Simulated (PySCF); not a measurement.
# What BP86 and ωB97X cost for C5H7O2Tb

C5H7O2Tb has 15 atoms, and is taken here as neutral and with spin multiplicity 1. A run at the ωB97X level (166 basis functions) took 37 s in PySCF, on 4 threads of an Intel Xeon at 2.5 GHz (Skylake/Cascade Lake), building on an earlier run. Every run below took under a minute.

Neighbour distances include: Tb–O 2.05 Å, Tb–C 2.70 to 2.72 Å, C–C 1.41 to 1.42 Å, O–H 0.96 Å. Single points with forces, run with PySCF 2.14.0. Settings: Tb lcecp-1-SVP with ECP54, C def2-SVP, H def2-SVP, O def2-SVP (166 functions); density fitting; 8 f electrons in the core, outside the multiplicity; started from an earlier run. Each one ran with 4 threads of an Intel Xeon at 2.5 GHz (Skylake/Cascade Lake).

| Method | Energy (hartree) | HOMO–LUMO gap (eV) | Dipole (D) | Wall time |
| --- | --- | --- | --- | --- |
| BP86 | −381.64547 | 3.57 | 0.93 | 32 s |
| ωB97X | −381.50625 | 9.28 | 0.90 | 37 s |

No cost ratio is given, because of a start from an earlier run.

The ωB97X run was launched with `OMP_NUM_THREADS=4 python run.py`.

Each time is the wall time of a single run on a shared host, where other jobs can slow it. The results hold for the settings shown, and need not be converged.
